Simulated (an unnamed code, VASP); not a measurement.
# CaMgH4: PBEsol and r²SCAN

The system is a periodic cell of composition CaMgH4. A relaxation of cell and atoms at the r²SCAN+rVV10 level (6 atoms, 6×6×6 k mesh) finished in 38 s in the unnamed code, on 2 threads of an Arm Neoverse V2.

Starting cell: 6 atoms, edges of 4.471 Å, angles of 114.4°, 114.4° and 100°, 11.24 Å³ per atom. Relaxation of cell and atoms, computed with the unnamed code. Settings: plane waves to 500 eV with PAW; a 6×6×6 k mesh; no spin polarisation. r²SCAN+rVV10 took 38 s on 2 threads of an Arm Neoverse V2. Result: relaxed volume 11.36 Å³/atom, no gap.

Starting cell: 6 atoms, edges of 4.478, 4.437 and 4.481 Å, angles of 114.3°, 114.5° and 99.6°, 11.24 Å³ per atom. Relaxation of cell and atoms, run with VASP 6.6.1. Settings: plane waves to 600 eV with PAW (Ca_sv, H, Mg); a 6×6×6 k mesh; no spin polarisation; PBEsol. Result: relaxed volume 12.17 Å³/atom, gap 2.40 eV.

The r²SCAN+rVV10 run was launched with `dft run input.yaml --threads 2 --pin off --max-ram 2211MiB --backend cpu --events-out ev --progress --plain --runs-dir out`.

Each time is the wall time of a single run on a shared host, where other jobs can slow it. The unnamed code was a development build of December 2026, and later builds may differ in speed. Gaps are read on the k mesh, which can miss the band edges. Results belong to these settings; their convergence is not shown here.
